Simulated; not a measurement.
# The cost of calculations on CH3NSi

CH3NSi (SMILES [CH2][NH+]=[Si]) has 6 atoms, and is taken here with a charge of +1 and with spin multiplicity 2. A run at the CCSD(T)/def2-TZVP level (117 basis functions) finished in 77 s, on 1 thread of an AMD EPYC (Zen 3).

Neighbour distances: Si–N 1.81 Å, C–N 1.32 Å, N–H 1.03 Å, C–H 1.09 Å. Single points, run with an electronic-structure code. Settings: unrestricted. Each run used 1 thread of an AMD EPYC (Zen 3).
- PBE0 (def2-TZVPD, 144 functions; also forces): 30 s; energy −383.61880 hartree
- CCSD(T) (def2-TZVP, 117 functions; 7 frozen orbitals): 77 s; energy −383.20273 hartree, correlation energy −0.46649 hartree

No ratio is drawn from the two times, since the runs differ in settings. ⟨S²⟩ of the unrestricted determinant reaches 0.93, against 0.75 for a pure spin state.

Another geometry was used too. Neighbour distances: Si–N 1.76 Å, C–N 1.32 Å, N–H 1.03 Å, C–H 1.08 Å. Single point, computed with an electronic-structure code. Settings: def2-SVP (61 functions); unrestricted; no search from other starts. r²SCAN-D4 took 5.7 s on 1 thread of an AMD EPYC (Zen 3). Result: energy −383.56307 hartree.

The CCSD(T)/def2-TZVP run was launched with `dft run input.yaml --threads 1 --pin off --max-ram 2610MiB --events-out events.jsonl --progress --plain --runs-dir runs`.

Times are wall-clock times, each measured once on a host shared with other jobs, which makes it rough. The program was a development build of December 2026, and later builds may differ in speed. Unless noted, its times include a search for a lower state from other starts. Results belong to these settings; their convergence is not shown here.
